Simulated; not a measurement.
GeSbH2OF at 4 levels of theory: results, times and hardware

GeSbH2OF (SMILES [F][Ge][O][SbH2]) has 6 atoms, and is taken here as neutral and with spin multiplicity 1. A run at the CCSD(T)/def2-SVP level (96 basis functions) took 19 s, on 1 thread of an Intel Xeon Platinum 8259CL (Cascade Lake). Every run below took under a minute.

Neighbour distances: Sb–O 2.07 Å, Ge–F 1.81 Å, Ge–O 1.79 Å, Sb–H 1.75 Å. Single points, run with an electronic-structure code. Settings: core potential. Each one ran with 1 thread of an Intel Xeon Platinum 8259CL (Cascade Lake).

Method   Basis                       Energy (hartree)  Correlation energy (hartree)  HOMO–LUMO gap (eV)  Dipole (D)  Wall time  Notes
PBE0     def2-TZVPD (208 functions)  −2493.23680       –                             5.43                0.62        15 s       also forces
MP2      def2-TZVPP (188 functions)  −2491.30273       −1.07368                      –                   –           11 s       15 frozen orbitals
CCSD(T)  def2-SVP (96 functions)     −2490.46773       −0.74368                      –                   –           19 s       15 frozen orbitals

No ratio to PBE0/def2-TZVPD is drawn for MP2/def2-TZVPP or CCSD(T)/def2-SVP, since the runs differ in settings.

Another geometry was used too. Neighbour distances: Sb–O 1.99 Å, Ge–F 1.86 Å, Ge–O 1.71 Å, Sb–H 1.70 to 1.71 Å. Single point, computed with an electronic-structure code. Settings: def2-SVP (96 functions); no search from other starts; core potential. r²SCAN-D4 took 2.5 s on 1 thread of an Intel Xeon Platinum 8259CL (Cascade Lake). Result: energy −2493.17505 hartree, HOMO–LUMO gap 4.32 eV.

The CCSD(T)/def2-SVP run was launched with:
    dft run input.yaml --threads 1 --pin off --max-ram 2610MiB --events-out events.jsonl --progress --plain --runs-dir runs

Each time is the wall time of a single run on a shared host, where other jobs can slow it. The times of the program are those of a development build of December 2026. Unless noted, its times include a search for a lower state from other starts. The results hold for the settings shown, and need not be converged.
